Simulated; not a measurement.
# SrLaI4: results and run times by method

The system is a crystal of composition SrLaI4. A run at the r²SCAN level (6 atoms, 8×8×2 k mesh) finished in 90 s, on 1 thread of an Intel Xeon Platinum 8259CL (Cascade Lake). Every run below took under five minutes.

Starting cell: 6 atoms, space group P4/mmm, edges of 4.037, 4.037 and 15.171 Å, angles of 90°, 41.21 Å³ per atom. Relaxation of cell and atoms, computed with an electronic-structure code. Settings: plane waves to 420 eV with PAW; an 8×8×2 k mesh; no spin polarisation. PBE took 2.9 min on 1 thread of an Intel Xeon Platinum 8259CL (Cascade Lake). Result: relaxed volume 43.05 Å³/atom, no gap.

Another cell: 6 atoms, space group P4/mmm, edges of 4.032, 4.032 and 15.891 Å, angles of 90°, 43.05 Å³ per atom. Single point with forces and stress, computed with an electronic-structure code. Settings: plane waves to 500 eV with PAW; an 8×8×2 k mesh; no spin polarisation. r²SCAN took 90 s on 1 thread of an Intel Xeon Platinum 8259CL (Cascade Lake). Result: no gap, pressure −0.1 GPa, largest force 0.072 eV/Å.

The r²SCAN run was launched with `dft run input.yaml --threads 1 --pin off --max-ram 2560MiB --backend cpu --events-out ev --progress --plain --runs-dir out`.

Times are wall-clock times, each measured once on a host shared with other jobs, which makes it rough. The program was a development build of December 2026, and later builds may differ in speed. Results belong to these settings; their convergence is not shown here.
